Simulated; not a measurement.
Si2NH7O2 at 2 levels of theory: results, times and hardware

Si2NH7O2 has 12 atoms, and is taken here with a charge of −1 and with spin multiplicity 2. A run at the B97/cc-pVTZ-DK level (256 basis functions) needed 31 s, on 4 threads of an Arm Neoverse V2.

Neighbour distances include: Si–Si 2.35 Å, Si–O 1.65 to 1.67 Å, Si–N 1.71 Å, Si–H 1.49 Å. Single points, computed with an electronic-structure code. Settings: unrestricted. Hardware for each run: 4 threads of an Arm Neoverse V2.

Method   Basis                       Energy (hartree)  Wall time  Notes
B97      cc-pVTZ-DK (256 functions)  −789.75554        31 s       also forces
LC-ωPBE  STO-3G (40 functions)       −778.18033        1.1 s

No ratio is drawn from the two times, since the runs differ in settings.

The B97/cc-pVTZ-DK run was launched with:
    dft run in.yaml --threads 4 --pin off --events-out ev --progress --plain --max-ram 10444MiB

Each time is the wall time of a single run on a host shared with other jobs, which makes it rough. The times of the program are those of a development build of December 2026. Unless noted, its times include a search for a lower state from other starts. The results hold for the settings shown, and need not be converged.
